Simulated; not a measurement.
# What PBEsol and HSE06 cost for Zn31GeS32

The system is a supercell of composition Zn31GeS32 with a charge of −1 per cell. A run at the HSE06 level (64 atoms, 1×1×1 shifted k mesh) needed 65 s, on one NVIDIA GB300 GPU and 8 threads of an Arm Neoverse V2. Every run below took under five minutes.

Cell: 64 atoms, edges of 10.713 Å, angles of 90°, 19.21 Å³ per atom. Single point with forces, populations and analysis of states, computed with an electronic-structure code. Settings: plane waves to 420 eV with PAW; a 1×1×1 shifted k mesh; spin-polarised; symmetry off. HSE06 took 65 s on one NVIDIA GB300 GPU and 8 threads of an Arm Neoverse V2. Result: largest force 0.122 eV/Å.

At one k point in this cell, the results of HSE06 may be off.

Starting cell: 64 atoms, edges of 10.713 Å, angles of 90°, 19.21 Å³ per atom. Its atoms' positions may differ from those above. Relaxation of the atoms, run with an electronic-structure code. Further output: populations. Settings: plane waves to 420 eV with PAW; a 1×1×1 shifted k mesh; spin-polarised; symmetry off. PBEsol took 16 s on one NVIDIA GB300 GPU and 8 threads of an Arm Neoverse V2. Result: gap 0.42 eV, net moment 1.00 μB.

The HSE06 run was launched with `dft run in.yaml --threads 8 --pin off --max-ram 118750MiB --runs-dir r --events-out ev --progress --plain --backend cuda --devices 0,`.

Times are wall-clock times, each measured once on a shared host, where other jobs can slow it. Other jobs may have used the GPU too. The program was a development build of December 2026, and later builds may differ in speed. With spin, its times can include a search for a lower state. Gaps lie between the cell's highest filled and lowest empty level on the k mesh. The results hold for the settings shown, and need not be converged.
